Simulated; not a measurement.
# The cost of calculations on C2H8NSc

C2H8NSc has 12 atoms, and is taken here as neutral and with spin multiplicity 3, which need not be its ground state. A run at the r²SCAN-D4/def2-SVP level (113 basis functions) took 2.9 s, on 2 threads of an Intel Xeon Platinum 8488C (Sapphire Rapids). Every run below took under ten seconds.

Neighbour distances include: Sc–C 2.51 Å, C–N 1.38 Å, C–C 1.49 Å, Sc–H 1.80 to 1.81 Å. Single points, computed with an electronic-structure code. Settings: unrestricted. Each run used 2 threads of an Intel Xeon Platinum 8488C (Sapphire Rapids).

| Method | Basis | Energy (hartree) | Wall time | Notes |
| --- | --- | --- | --- | --- |
| r²SCAN-D4 | def2-SVP (113 functions) | −895.98829 | 2.9 s | no search from other starts |
| HF | STO-3G (41 functions) | −885.21856 | 0.42 s |  |

No ratio is drawn from the two times, since the runs differ in settings.

The r²SCAN-D4/def2-SVP run was launched with `dft run input.yaml --threads 2 --pin off --max-ram 5220MiB --events-out events.jsonl --progress --plain --runs-dir runs`.

Times are wall-clock times, each measured once on a host shared with other jobs, which makes it rough. The program was a development build of December 2026, and later builds may differ in speed. Unless noted, its times include a search for a lower state from other starts. Results belong to these settings; their convergence is not shown here.
